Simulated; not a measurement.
# How long does r²SCAN take for C2H10GaNSi?

C2H10GaNSi (SMILES [CH3][GaH][CH](N)[SiH3]) has 15 atoms, and is taken here as neutral and with spin multiplicity 1. A run at the r²SCAN-D4/def2-SVP level (142 basis functions) finished in 2.3 s, on 2 threads of an Intel Xeon Platinum 8488C (Sapphire Rapids).

Neighbour distances include: Ga–C 2.03 to 2.06 Å, Si–C 1.90 Å, C–N 1.47 Å, Ga–H 1.62 Å. Single points, run with an electronic-structure code. Hardware for each run: 2 threads of an Intel Xeon Platinum 8488C (Sapphire Rapids).

| Method | Basis | Energy (hartree) | HOMO–LUMO gap (eV) | Wall time | Notes |
| --- | --- | --- | --- | --- | --- |
| r²SCAN-D4 | def2-SVP (142 functions) | −2350.73334 | 3.49 | 2.3 s | no search from other starts |
| HF | STO-3G (52 functions) | −2320.80833 | – | 1.1 s |  |

No cost ratio is given, since the runs differ in settings.

The r²SCAN-D4/def2-SVP run was launched with `dft run input.yaml --threads 2 --pin off --max-ram 5220MiB --events-out events.jsonl --progress --plain --runs-dir runs`.

Each time is the wall time of a single run on a shared host, where other jobs can slow it. The program was a development build of December 2026, and later builds may differ in speed. Unless noted, its times include a search for a lower state from other starts. The results hold for the settings shown, and need not be converged.
